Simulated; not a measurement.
# Eu2CdPb at 2 levels of theory: results, times and hardware

The system is a crystal of composition Eu2CdPb. A relaxation of cell and atoms at the r²SCAN level (4 atoms, 10×10×10 k mesh) took 5.9 min, on 1 thread of an Arm Neoverse V1. Every run below took under ten minutes.

Starting cell: 4 atoms, space group Fm-3m, edges of 5.602 Å, angles of 60°, 31.07 Å³ per atom. Relaxations of cell and atoms, computed with an electronic-structure code. Further output: populations. Settings: a 10×10×10 k mesh; spin-polarised. Hardware for each run: 1 thread of an Arm Neoverse V1.

| Method | Basis | Relaxed volume (Å³/atom) | Gap (eV) | Net moment (μB) | Wall time |
| --- | --- | --- | --- | --- | --- |
| PBE | PAW, 420 eV | 31.36 | none | 14.06 | 2.3 min |
| r²SCAN | PAW, 500 eV | 30.95 | none | 14.09 | 5.9 min |

No ratio is drawn from the two times, since the runs differ in settings.

The r²SCAN run was launched with `dft run input.yaml --threads 1 --pin off --max-ram 2560MiB --backend cpu --events-out ev --progress --plain --runs-dir out`.

Times are wall-clock times, each measured once on a host shared with other jobs, which makes it rough. The times of the program are those of a development build of December 2026. With spin, its times can include a search for a lower state. Some runs may not have reached the lowest state. The results hold for the settings shown, and need not be converged.
